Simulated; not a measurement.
# BSiHOCl: results and run times by method

BSiHOCl (SMILES [SiH]O[B+]Cl) has 5 atoms, and is taken here with a charge of +1 and with spin multiplicity 1. A run at the CCSD(T)/def2-TZVPP level (160 basis functions) needed 14 s, on 1 thread of an Intel Xeon 6975P-C (Granite Rapids). Every run below took under a minute.

Neighbour distances: B–Cl 1.59 Å, Si–O 1.80 Å, B–O 1.22 Å, Si–H 1.48 Å. Single points, computed with an electronic-structure code. Each one ran with 1 thread of an Intel Xeon 6975P-C (Granite Rapids).
- r²SCAN-D4 (def2-SVP, 69 functions; no search from other starts): 0.80 s; energy −849.69819 hartree, HOMO–LUMO gap 2.64 eV
- HF (STO-3G, 29 functions): 0.10 s; energy −838.85319 hartree

No ratio is drawn from the two times, since the runs differ in settings.

Another geometry was used too. Neighbour distances: B–Cl 1.64 Å, Si–O 1.85 Å, B–O 1.24 Å, Si–H 1.52 Å. Single point, run with an electronic-structure code. Settings: def2-TZVPP (160 functions). CCSD(T) (12 frozen orbitals) took 14 s on 1 thread of an Intel Xeon 6975P-C (Granite Rapids). Result: energy −849.06472 hartree, correlation energy −0.63996 hartree.

The CCSD(T)/def2-TZVPP run was launched with `dft run input.yaml --threads 1 --pin off --max-ram 2610MiB --events-out events.jsonl --progress --plain --runs-dir runs`.

Each time is the wall time of a single run on a shared host, where other jobs can slow it. The program was a development build of December 2026, and later builds may differ in speed. Unless noted, its times include a search for a lower state from other starts. The results hold for the settings shown, and need not be converged.
